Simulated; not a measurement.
The cost of calculations on CH6GeSn

CH6GeSn (SMILES [CH3][GeH2][SnH]) has 9 atoms, and is taken here as neutral and with spin multiplicity 3, which need not be its ground state. A run at the PBE0/def2-TZVPD level (201 basis functions) took 24 s, on 2 threads of an Intel Xeon at 2.5 GHz (Skylake/Cascade Lake).

Neighbour distances include: Sn–Ge 2.68 Å, Ge–C 1.98 Å, Sn–H 1.78 Å, Ge–H 1.53 to 1.54 Å. Single points, computed with an electronic-structure code. Settings: unrestricted. Hardware for each run: 2 threads of an Intel Xeon at 2.5 GHz (Skylake/Cascade Lake).

Method     Basis                     Energy (hartree)  Wall time  Notes
r²SCAN-D4  def2-SVP (102 functions)  −2332.71624       7.2 s      no search from other starts; core potential
HF         STO-3G (56 functions)     −8055.92896       3.6 s

No ratio is drawn from the two times, since the runs differ in settings.

Another geometry was used too. Neighbour distances include: Sn–Ge 2.74 Å, Ge–C 2.00 Å, Sn–H 1.81 Å, Ge–H 1.57 Å. Single point, computed with an electronic-structure code. Settings: def2-TZVPD (201 functions); unrestricted; core potential. PBE0 took 24 s on 2 threads of an Intel Xeon at 2.5 GHz (Skylake/Cascade Lake). Result: energy −2332.66152 hartree.

The PBE0/def2-TZVPD run was launched with:
    dft run input.yaml --threads 2 --pin off --max-ram 4350MiB --events-out events.jsonl --progress --plain --runs-dir runs

Times are wall-clock times, each measured once on a host shared with other jobs, which makes it rough. The program was a development build of December 2026, and later builds may differ in speed. Unless noted, its times include a search for a lower state from other starts. Results belong to these settings; their convergence is not shown here.
